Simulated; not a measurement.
# How long does PBE0 take for AlBSiH5F?

AlBSiH5F (SMILES [F][AlH][BH][SiH3]) has 9 atoms, and is taken here as neutral and with spin multiplicity 1. A geometry optimisation at the PBE0/def2-SVP level (89 basis functions) needed 64 s, on 1 thread of an Intel Xeon 6975P-C (Granite Rapids). Every run below took under five minutes.

Neighbour distances include: Al–F 1.66 Å, B–Si 1.97 Å, Al–B 2.07 Å, Si–H 1.47 to 1.48 Å. Single points, run with an electronic-structure code. Each one ran with 1 thread of an Intel Xeon 6975P-C (Granite Rapids).
- r²SCAN-D4 (def2-SVP, 89 functions; no search from other starts): 1.2 s; energy −659.23585 hartree, HOMO–LUMO gap 2.39 eV
- HF (STO-3G, 33 functions): 0.14 s; energy −649.93508 hartree

No ratio is drawn from the two times, since the runs differ in settings.

Neighbour distances at the start include: Al–F 1.66 Å, B–Si 1.97 Å, Al–B 2.07 Å, Si–H 1.47 to 1.48 Å. Geometry optimisation, computed with an electronic-structure code. Settings: def2-SVP (89 functions). PBE0 took 64 s on 1 thread of an Intel Xeon 6975P-C (Granite Rapids). Result: energy −658.98702 hartree, dipole 1.70 D.

The PBE0/def2-SVP run was launched with `dft run input.yaml --threads 1 --pin off --max-ram 2048MiB --backend cpu --events-out ev --progress --plain --runs-dir out`.

Each time is the wall time of a single run on a shared host, where other jobs can slow it. The program was a development build of December 2026, and later builds may differ in speed. Unless noted, its times include a search for a lower state from other starts. Results belong to these settings; their convergence is not shown here.
